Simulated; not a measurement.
C2H5BF2O at 8 levels of theory: results, times and hardware

C2H5BF2O (SMILES CBC(O)(F)F) has 11 atoms, and is taken here as neutral and with spin multiplicity 1. A run at the CCSD(T)/def2-TZVPP level (256 basis functions) took 4.6 min, on 4 threads of an Arm Neoverse V1. Every run below took under five minutes.

Neighbour distances include: C–F 1.35 to 1.38 Å, C–O 1.37 Å, B–C 1.54 to 1.60 Å, O–H 0.96 Å. Single points, computed with an electronic-structure code. Each one ran with 4 threads of an Arm Neoverse V1.

Method     Basis                       Energy (hartree)  Correlation energy (hartree)  HOMO–LUMO gap (eV)  Dipole (D)  Wall time  Notes
PBE-D4     def2-TZVPP (256 functions)  −378.73200        –                             4.47                2.64        2.5 s      also forces
r²SCAN-D4  def2-TZVPP (256 functions)  −378.96110        –                             5.15                2.78        4.7 s      also forces
PBE0-D4    def2-TZVPP (256 functions)  −378.74602        –                             7.05                –           2.9 s
ωB97M-V    def2-TZVPP (256 functions)  −379.02132        –                             11.43               2.90        11 s       also forces
ωB97X-V    def2-TZVPP (256 functions)  −379.02310        –                             11.78               –           8.0 s
B2PLYP     def2-TZVPP (256 functions)  −378.88818        –                             –                   –           5.5 s      6 frozen orbitals
MP2        def2-QZVPP (492 functions)  −378.51425        −1.26445                      –                   –           25 s       6 frozen orbitals
CCSD(T)    def2-TZVPP (256 functions)  −378.47348        −1.24031                      –                   –           4.6 min    6 frozen orbitals

On like hardware and at like settings, r²SCAN-D4/def2-TZVPP took about 1.9 times as long as PBE-D4/def2-TZVPP, and ωB97M-V/def2-TZVPP about 4.4 times. No ratio to PBE-D4/def2-TZVPP is drawn for the other higher levels, since the runs differ in settings.

The CCSD(T)/def2-TZVPP run was launched with:
    dft run in.yaml --threads 4 --pin off --events-out ev --progress --plain --max-ram 10444MiB

Each time is the wall time of a single run on a host shared with other jobs, which makes it rough. The times of the program are those of a development build of December 2026. Unless noted, its times include a search for a lower state from other starts. Results belong to these settings; their convergence is not shown here.
